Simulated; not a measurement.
# CH3LiN: results and run times by method

CH3LiN (SMILES [LiH][C]N) has 6 atoms, and is taken here as neutral and with spin multiplicity 2. A run at the r²SCAN-D4/def2-SVP level (52 basis functions) took 2.6 s, on 1 thread of an Arm Neoverse V1. Every run below took under ten seconds.

Neighbour distances: C–N 1.26 Å, Li–C 2.28 Å, N–H 1.03 Å, Li–H 1.42 Å. Single points, computed with an electronic-structure code. Settings: unrestricted. Each one ran with 1 thread of an Arm Neoverse V1.

| Method | Basis | Energy (hartree) | Wall time | Notes |
| --- | --- | --- | --- | --- |
| r²SCAN-D4 | def2-SVP (52 functions) | −101.89279 | 2.6 s | no search from other starts |
| HF | STO-3G (18 functions) | −100.08486 | 0.12 s |  |

No cost ratio is given, since the runs differ in settings.

The r²SCAN-D4/def2-SVP run was launched with `dft run input.yaml --threads 1 --pin off --max-ram 2610MiB --events-out events.jsonl --progress --plain --runs-dir runs`.

Each time is the wall time of a single run on a host shared with other jobs, which makes it rough. The program was a development build of December 2026, and later builds may differ in speed. Unless noted, its times include a search for a lower state from other starts. The results hold for the settings shown, and need not be converged.
